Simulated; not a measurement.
What r²SCAN and CCSD(T) cost for AlSi2H6

AlSi2H6 (SMILES [AlH][SiH2][SiH3]) has 9 atoms, and is taken here as neutral and with spin multiplicity 2. A run at the CCSD(T)/def2-SVP level (84 basis functions) took 5.7 s, on 2 threads of an Intel Xeon Platinum 8259CL (Cascade Lake).

Neighbour distances: Si–Si 2.36 Å, Al–Si 2.48 Å, Si–H 1.49 to 1.50 Å, Al–H 1.61 Å. Single points, computed with an electronic-structure code. Settings: unrestricted. Each run used 2 threads of an Intel Xeon Platinum 8259CL (Cascade Lake).

Method   Basis                       Energy (hartree)  Correlation energy (hartree)  Wall time  Notes
MP2      def2-TZVPP (210 functions)  −823.56821        −0.31318                      5.4 s      15 frozen orbitals
CCSD(T)  def2-SVP (84 functions)     −823.28371        −0.31820                      5.7 s      15 frozen orbitals

No cost ratio is given, since the runs differ in settings.

Another geometry was used too. Neighbour distances: Si–Si 2.34 Å, Al–Si 2.44 Å, Si–H 1.47 to 1.51 Å, Al–H 1.61 Å. Single point, computed with an electronic-structure code. Settings: def2-SVP (84 functions); unrestricted; no search from other starts. r²SCAN-D4 took 2.5 s on 2 threads of an Intel Xeon Platinum 8259CL (Cascade Lake). Result: energy −824.60152 hartree.

The CCSD(T)/def2-SVP run was launched with:
    dft run input.yaml --threads 2 --pin off --max-ram 4350MiB --events-out events.jsonl --progress --plain --runs-dir runs

Times are wall-clock times, each measured once on a host shared with other jobs, which makes it rough. The times of the program are those of a development build of December 2026. Unless noted, its times include a search for a lower state from other starts. Results belong to these settings; their convergence is not shown here.
